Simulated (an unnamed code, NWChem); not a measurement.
# The cost of calculations on C4H6CrS4

C4H6CrS4 has 15 atoms, and is taken here as neutral and with spin multiplicity 3, which need not be its ground state. A run at the PBE0/def2-SVPD level (270 basis functions) needed 16 s in the unnamed code, on 8 threads of an Intel Xeon Platinum 8488C (Sapphire Rapids).

Neighbour distances: Cr–S 2.31 to 2.38 Å, C–S 1.69 to 1.71 Å, C–C 1.48 Å, C–H 1.10 to 1.11 Å. Single point, computed with the unnamed code. Settings: def2-SVPD (270 functions); unrestricted; no search from other starts. PBE0 took 16 s on 8 threads of an Intel Xeon Platinum 8488C (Sapphire Rapids). Result: energy −2791.65756 hartree.

⟨S²⟩ of the unrestricted determinant reaches 2.83, against 2.00 for a pure spin state.

Another geometry was used too. Neighbour distances: Cr–S 2.31 to 2.37 Å, C–S 1.68 to 1.71 Å, C–C 1.47 Å, C–H 1.09 Å. Single point with forces, run with NWChem 7.3.0. Settings: DGauss-DZVP (164 functions); unrestricted; density fitting with weigend coulomb fitting; r²SCAN-L. Result: energy −2794.14434 hartree, dipole 0.33 D.

⟨S²⟩ of the unrestricted determinant reaches 2.61, against 2.00 for a pure spin state.

The PBE0/def2-SVPD run was launched with `dft run input.yaml --threads 8 --pin off --max-ram 13920MiB --events-out events.jsonl --progress --plain --runs-dir runs`.

Times are wall-clock times, each measured once on a shared host, where other jobs can slow it. The times of the unnamed code are those of a development build of December 2026. The results hold for the settings shown, and need not be converged.
